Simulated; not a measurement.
# The cost of calculations on C10H8O3

C10H8O3 (SMILES COc1ccc2ccc(=O)oc2c1) has 21 atoms, and is taken here as neutral and with spin multiplicity 1. A geometry optimisation at the B3LYP-D3(BJ)/def2-TZVP level (451 basis functions) finished in 7.1 min, on 2 threads of an Arm Neoverse V2. Every run below took under ten minutes.

Neighbour distances at the start: C–O 1.21 to 1.42 Å, C–C 1.37 to 1.46 Å, C–H 1.10 to 1.11 Å. Geometry optimisation, run with an electronic-structure code. Settings: def2-TZVP (451 functions). B3LYP-D3(BJ) took 7.1 min on 2 threads of an Arm Neoverse V2. Result: energy −611.82864 hartree, dipole 6.71 D.

Neighbour distances at the start: C–O 1.23 to 1.42 Å, C–C 1.34 to 1.47 Å, C–H 1.08 to 1.10 Å. Geometry optimisation, computed with an electronic-structure code. Settings: def2-SVP (222 functions). PBE-D3(BJ) took 74 s on 2 threads of an Arm Neoverse V1. Result: energy −610.42234 hartree, dipole 4.25 D.

The B3LYP-D3(BJ)/def2-TZVP run was launched with `dft run input.yaml --threads 2 --pin off --max-ram 6144MiB --backend cpu --events-out ev --progress --plain --runs-dir out`.

Each time is the wall time of a single run on a host shared with other jobs, which makes it rough. The times of the program are those of a development build of December 2026. Unless noted, its times include a search for a lower state from other starts. Results belong to these settings; their convergence is not shown here.
